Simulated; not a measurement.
# What HF and r²SCAN cost for InGaBHO

InGaBHO has 5 atoms, and is taken here as neutral and with spin multiplicity 1. A run at the r²SCAN-D4/def2-SVP level (91 basis functions) took 1.8 s, on 1 thread of an Intel Xeon 6975P-C (Granite Rapids). Every run below took under ten seconds.

Neighbour distances: In–B 2.55 Å, Ga–O 1.75 Å, B–O 1.37 Å, B–H 1.22 Å. Single points, computed with an electronic-structure code. Each one ran with 1 thread of an Intel Xeon 6975P-C (Granite Rapids).

| Method | Basis | Energy (hartree) | HOMO–LUMO gap (eV) | Wall time | Notes |
| --- | --- | --- | --- | --- | --- |
| r²SCAN-D4 | def2-SVP (91 functions) | −2215.37971 | 1.29 | 1.8 s | no search from other starts; core potential |
| HF | STO-3G (56 functions) | −7682.51602 | – | 4.2 s |  |

No cost ratio is given, since the runs differ in settings.

The r²SCAN-D4/def2-SVP run was launched with `dft run input.yaml --threads 1 --pin off --max-ram 2610MiB --events-out events.jsonl --progress --plain --runs-dir runs`.

Each time is the wall time of a single run on a host shared with other jobs, which makes it rough. The times of the program are those of a development build of December 2026. Unless noted, its times include a search for a lower state from other starts. The results hold for the settings shown, and need not be converged.
